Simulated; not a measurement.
# Cd48HS48 at 4 levels of theory: results, times and hardware

The system is a supercell of composition Cd48HS48. A run at the HSE06 level (97 atoms, 1×1×1 k mesh) finished in 4.6 min, on one NVIDIA H100 GPU and 4 threads of an AMD EPYC 7R13 (Zen 3). Every run below took under five minutes.

Cell: 97 atoms, edges of 12.371, 14.284 and 13.421 Å, angles of 90°, 24.45 Å³ per atom. Single points with forces and populations, computed with an electronic-structure code. Settings: spin-polarised. Hardware for each run: one NVIDIA H100 GPU and 4 threads of an AMD EPYC 7R13 (Zen 3).

| Method | Basis | k mesh | Gap (eV) | Largest force (eV/Å) | Net moment (μB) | Wall time | Notes |
| --- | --- | --- | --- | --- | --- | --- | --- |
| PBE | PAW, 420 eV | 1×1×1 shifted | 1.09 | 0.040 | 1.00 | 15 s | symmetry off; also analysis of states |
| PBEsol | PAW, 420 eV | 2×2×2 shifted | 0.99 | 0.019 | 1.00 | 20 s | also stress |
| r²SCAN | PAW, 500 eV | 1×1×1 shifted | 1.51 | 0.114 | 1.00 | 31 s | symmetry off; also analysis of states |
| HSE06 | PAW, 420 eV | 1×1×1 | – | 0.193 | – | 4.6 min | also analysis of states |

No ratio to PBE is drawn for r²SCAN or HSE06, since the runs differ in settings. At one k point in this cell, the results of HSE06 may be off.

The HSE06 run was launched with `dft run in.yaml --threads 4 --pin off --max-ram 42750MiB --runs-dir r --events-out ev --progress --plain --backend cuda --devices 0, --max-vram 37GiB`.

Times are wall-clock times, each measured once on a host shared with other jobs, which makes it rough. Other jobs may have used the GPU too. The program was a development build of December 2026, and later builds may differ in speed. With spin, its times can include a search for a lower state. Gaps lie between the cell's highest filled and lowest empty level on the k mesh. The results hold for the settings shown, and need not be converged.
